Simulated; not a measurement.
How long does CCSDT(Q) take for SiAsH2?

SiAsH2 has 4 atoms, and is taken here as neutral and with spin multiplicity 6, which need not be its ground state. A run at the CCSDT(Q)/cc-pVDZ level (55 basis functions) needed 33 s, on 1 thread of an Arm Neoverse V1.

Neighbour distances: Si–As 2.42 Å, As–H 1.53 Å. Single points, computed with an electronic-structure code. Hardware for each run: 1 thread of an Arm Neoverse V1.

Method          Basis                   Energy (hartree)  Correlation energy (hartree)  Wall time  Notes
BLYP            cc-pVDZ (55 functions)  −2526.20937       –                             20 s       unrestricted
PBE             cc-pVDZ (55 functions)  −2525.69137       –                             15 s       unrestricted
r²SCAN          cc-pVDZ (55 functions)  −2526.14577       –                             40 s       unrestricted
HF              cc-pVDZ (55 functions)  −2523.96918       –                             3.1 s      unrestricted
B3LYP           cc-pVDZ (55 functions)  −2526.22915       –                             10 s       unrestricted
PBE0            cc-pVDZ (55 functions)  −2525.78632       –                             9.5 s      unrestricted
ωB97M-V         cc-pVDZ (55 functions)  −2526.00973       –                             46 s       unrestricted
B2PLYP          cc-pVDZ (55 functions)  −2525.61787       –                             6.5 s      19 frozen orbitals; unrestricted
MP2             cc-pVDZ (55 functions)  −2524.10303       −0.13813                      5.5 s      19 frozen orbitals; restricted open-shell; also forces
RPA@PBE         cc-pVDZ (55 functions)  −2524.24160       −0.31096                      22 s       19 frozen orbitals; unrestricted
SC-NEVPT2(9,7)  6-31G (46 functions)    −2523.66675       –                             9.0 s      frozen core; restricted open-shell; also forces
CCSD(T)         cc-pVDZ (55 functions)  −2524.16156       −0.19687                      17 s       14 frozen orbitals; unrestricted
CCSDT           cc-pVDZ (55 functions)  −2524.14592       −0.18122                      25 s       19 frozen orbitals; unrestricted
CCSDT(Q)        cc-pVDZ (55 functions)  −2524.14630       −0.18160                      33 s       19 frozen orbitals; unrestricted

No ratio to PBE/cc-pVDZ is drawn for the higher levels, because of different settings or searches for a lower state. Some correlated runs don't start from the lowest Hartree–Fock determinant.

The CCSDT(Q)/cc-pVDZ run was launched with:
    dft run in.yaml --threads 1 --pin off --events-out ev --progress --plain --max-ram 2393MiB

Each time is the wall time of a single run on a shared host, where other jobs can slow it. The program was a development build of December 2026, and later builds may differ in speed. Unless noted, its times include a search for a lower state from other starts. Results belong to these settings; their convergence is not shown here.
